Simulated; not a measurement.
# How long does HSE06 take for Sr31GeO32?

The system is a supercell of composition Sr31GeO32 with a charge of +1 per cell. A run at the HSE06 level (64 atoms, 1×1×1 shifted k mesh) took 28 s, on one NVIDIA GB200 GPU and 8 threads of an Arm Neoverse V2. Every run below took under a minute.

Cell: 64 atoms, edges of 10.245 Å, angles of 90°, 16.80 Å³ per atom. Single point with forces, populations and analysis of states, run with an electronic-structure code. Settings: plane waves to 420 eV with PAW; a 1×1×1 shifted k mesh; spin-polarised; symmetry off. HSE06 took 28 s on one NVIDIA GB200 GPU and 8 threads of an Arm Neoverse V2. Result: gap 1.85 eV, largest force 0.677 eV/Å, net moment 1.00 μB.

The forces show that the atoms are well away from equilibrium.

Starting cell: 64 atoms, edges of 10.245 Å, angles of 90°, 16.80 Å³ per atom. Its atoms' positions may differ from those above. Relaxation of the atoms, run with an electronic-structure code. Further output: populations. Settings: plane waves to 420 eV with PAW; a 1×1×1 shifted k mesh; spin-polarised; symmetry off. PBEsol took 9.0 s on one NVIDIA GB200 GPU and 8 threads of an Arm Neoverse V2. Result: gap 0.59 eV, net moment 1.00 μB.

The HSE06 run was launched with `dft run in.yaml --threads 8 --pin off --max-ram 118750MiB --runs-dir r --events-out ev --progress --plain --backend cuda --devices 0, --max-vram 170GiB`.

Each time is the wall time of a single run on a host shared with other jobs, which makes it rough. Other jobs may have used the GPU too. The program was a development build of December 2026, and later builds may differ in speed. With spin, its times can include a search for a lower state. Gaps lie between the cell's highest filled and lowest empty level on the k mesh. Results belong to these settings; their convergence is not shown here.
